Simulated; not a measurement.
C3H4ClN at 9 levels of theory: results, times and hardware

C3H4ClN (SMILES ClC1=NCC1) has 9 atoms, and is taken here as neutral and with spin multiplicity 3, which need not be its ground state. A run at the CCSD(T)/cc-pVDZ level (94 basis functions) took 3.2 min, on 1 thread of an Arm Neoverse V1. Every run below took under five minutes.

Neighbour distances: C–Cl 1.71 Å, C–N 1.27 to 1.49 Å, C–C 1.49 to 1.55 Å, C–H 1.09 Å. Single points, computed with an electronic-structure code. Settings: cc-pVDZ (94 functions); unrestricted. Each run used 1 thread of an Arm Neoverse V1.

Method   Energy (hartree)  Correlation energy (hartree)  Wall time  Notes
BLYP     −631.37972        –                             33 s
revPBE   −631.33691        –                             38 s
r²SCAN   −631.34117        –                             2.3 min
HF       −629.70204        –                             11 s
B3LYP    −631.47470        –                             54 s
BHLYP    −631.36257        –                             34 s
PBE0     −631.11814        –                             43 s
MP2      −630.34127        −0.63923                      12 s       9 frozen orbitals
CCSD(T)  −630.42038        −0.71834                      3.2 min    9 frozen orbitals

No ratio to BLYP is drawn for the higher levels, because of different settings or searches for a lower state. MP2 gives 89 % of the correlation energy of CCSD(T).

The CCSD(T) run was launched with:
    dft run run.yaml --threads 1 --pin off --max-ram 2610MiB --events-out events.jsonl --progress --plain --runs-dir runs

Each time is the wall time of a single run on a host shared with other jobs, which makes it rough. The program was a development build of December 2026, and later builds may differ in speed. Unless noted, its times include a search for a lower state from other starts. Results belong to these settings; their convergence is not shown here.
